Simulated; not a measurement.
What PBE and HSE06 cost for CaIn63P63

The system is a supercell of composition CaIn63P63. A run at the HSE06 level (127 atoms, 1×1×1 k mesh) needed 42 s, on one NVIDIA H100 GPU and 4 threads of an AMD EPYC 7R13 (Zen 3), building on an earlier run. Every run below took under a minute.

Cell: 127 atoms, edges of 16.711 Å, angles of 60°, 25.98 Å³ per atom. Single points with forces, run with an electronic-structure code. Settings: no spin polarisation. Each one ran with one NVIDIA H100 GPU and 4 threads of an AMD EPYC 7R13 (Zen 3).

Method  Basis                         k mesh         Gap (eV)  Largest force (eV/Å)  Wall time  Notes
PBE     PAW (an earlier set), 420 eV  2×2×2 shifted  0.74      0.105                 49 s       started from an earlier run; also populations and analysis of states
r²SCAN  PAW (an earlier set), 500 eV  2×2×2 shifted  0.91      0.177                 18 s
HSE06   PAW (an earlier set), 420 eV  1×1×1          1.54      0.240                 42 s       started from an earlier run; also populations and analysis of states

No ratio to PBE is drawn for r²SCAN or HSE06, since the runs differ in settings.

Times are wall-clock times, each measured once on a host shared with other jobs, which makes it rough. Other jobs may have used the GPU too. The program was a development build of December 2026, and later builds may differ in speed. Gaps lie between the cell's highest filled and lowest empty level on the k mesh. The results hold for the settings shown, and need not be converged.
